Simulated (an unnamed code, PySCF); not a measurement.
# C6H7N at 15 levels of theory: results, times and hardware

C6H7N (SMILES N#CC1=CCCC1) has 14 atoms, and is taken here as neutral and with spin multiplicity 1. A run at the CCSD(T)/def2-TZVPP level (315 basis functions) took 8.1 s in the unnamed code, on one NVIDIA H100 GPU and 2 threads of an AMD EPYC 7R13 (Zen 3).

Neighbour distances: C–N 1.15 Å, C–C 1.34 to 1.54 Å, C–H 1.08 to 1.10 Å. Single points, run with the unnamed code.

| Method | Basis | Energy (hartree) | Correlation energy (hartree) | HOMO–LUMO gap (eV) | Dipole (D) | Wall time | Hardware | Notes |
| --- | --- | --- | --- | --- | --- | --- | --- | --- |
| LDA | def2-TZVPP (315 functions) | −285.07054 | – | 4.24 | – | 2.8 s | 1 × NVIDIA H100 + 2 threads, AMD EPYC 7R13 (Zen 3) |  |
| BLYP-D4 | def2-TZVPP (315 functions) | −287.58544 | – | 4.32 | – | 4.0 s | 1 × NVIDIA H100 + 2 threads, AMD EPYC 7R13 (Zen 3) |  |
| B97M-V | def2-TZVPP (315 functions) | −287.68358 | – | 4.77 | – | 3.6 s | 1 × NVIDIA H100 + 2 threads, AMD EPYC 7R13 (Zen 3) |  |
| r²SCAN-D4 | def2-TZVPP (315 functions) | −287.51031 | – | 4.65 | 4.82 | 3.9 s | 1 × NVIDIA H100 + 2 threads, AMD EPYC 7R13 (Zen 3) | also forces |
| HF | 3-21G (77 functions) | −284.12258 | – | 12.87 | – | 2.2 s | 1 thread, Arm Neoverse V2 |  |
| BHLYP-D4 | def2-TZVPP (315 functions) | −287.51478 | – | 8.42 | – | 2.3 s | 1 × NVIDIA H100 + 2 threads, AMD EPYC 7R13 (Zen 3) |  |
| HSE06-D4 | def2-TZVPP (315 functions) | −287.32517 | – | 5.58 | – | 2.3 s | 1 × NVIDIA H100 + 2 threads, AMD EPYC 7R13 (Zen 3) |  |
| PBE0-D4 | def2-TZVPP (315 functions) | −287.34224 | – | 6.36 | – | 3.6 s | 1 × NVIDIA H100 + 2 threads, AMD EPYC 7R13 (Zen 3) |  |
| B2PLYP | def2-TZVPP (315 functions) | −287.43057 | – | – | – | 3.1 s | 1 × NVIDIA H100 + 2 threads, AMD EPYC 7R13 (Zen 3) | 7 frozen orbitals |
| MP2 | def2-QZVPP (609 functions) | −287.05457 | −1.22490 | – | – | 7.0 s | 1 × NVIDIA H100 + 2 threads, AMD EPYC 7R13 (Zen 3) | 7 frozen orbitals |
| RPA@PBE | def2-TZVPP (315 functions) | −287.59568 | −1.84291 | – | – | 7.5 s | 1 × NVIDIA H100 + 2 threads, AMD EPYC 7R13 (Zen 3) | 7 frozen orbitals |
| CCSD(T) | def2-TZVPP (315 functions) | −287.06256 | −1.24478 | – | – | 8.1 s | 1 × NVIDIA H100 + 2 threads, AMD EPYC 7R13 (Zen 3) | 7 frozen orbitals |

No ratio to LDA/def2-TZVPP is drawn for the higher levels, because of different settings or a GPU on a shared host.

The geometry is the same as above. Single points, computed with PySCF 2.14.0. Settings: 6-31G* (112 functions). Each run used 1 thread of an Intel Xeon at 2.7 GHz.

| Method | Energy (hartree) | Correlation energy (hartree) | HOMO–LUMO gap (eV) | Dipole (D) | Notes |
| --- | --- | --- | --- | --- | --- |
| PBE | −287.19047 | – | 4.40 | 4.46 |  |
| r²SCAN | −287.39040 | – | 4.73 | 4.63 |  |
| PBE0 | −287.22524 | – | 6.47 | 4.56 |  |
| CCSD(T) | −286.70751 | −0.99378 | – | – | 7 frozen orbitals |

The CCSD(T)/def2-TZVPP run was launched with `dft run in.yaml --threads 2 --pin off --events-out ev --progress --plain --max-ram 22528MiB --backend cuda --devices 0, --max-vram 18GiB`.

Times are wall-clock times, each measured once on a shared host, where other jobs can slow it. Other jobs may have used the GPU too. The unnamed code was a development build of December 2026, and later builds may differ in speed. Unless noted, its times include a search for a lower state from other starts. Results belong to these settings; their convergence is not shown here.
